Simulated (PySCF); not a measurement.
# The cost of calculations on HoF4

HoF4 has 5 atoms, and is taken here with a charge of −1 and with spin multiplicity 1. A run at the B3LYP level (89 basis functions) needed 7.7 s in PySCF, on 2 threads of an Arm Neoverse V2, building on an earlier run.

Neighbour distances: Ho–F 2.06 Å. Single points with forces, computed with PySCF 2.14.0. Settings: Ho lcecp-1-SVP with ECP56, F def2-SVP (89 functions); density fitting; 10 f electrons in the core, outside the multiplicity; started from an earlier run. Each one ran with 2 threads of an Arm Neoverse V2.

| Method | Energy (hartree) | HOMO–LUMO gap (eV) | Wall time |
| --- | --- | --- | --- |
| TPSS | −437.15887 | 6.56 | 11 s |
| B3LYP | −437.15785 | 8.23 | 7.7 s |

No cost ratio is given, because of a start from an earlier run.

The B3LYP run was launched with `OMP_NUM_THREADS=2 python run.py`.

Times are wall-clock times, each measured once on a shared host, where other jobs can slow it. Results belong to these settings; their convergence is not shown here.
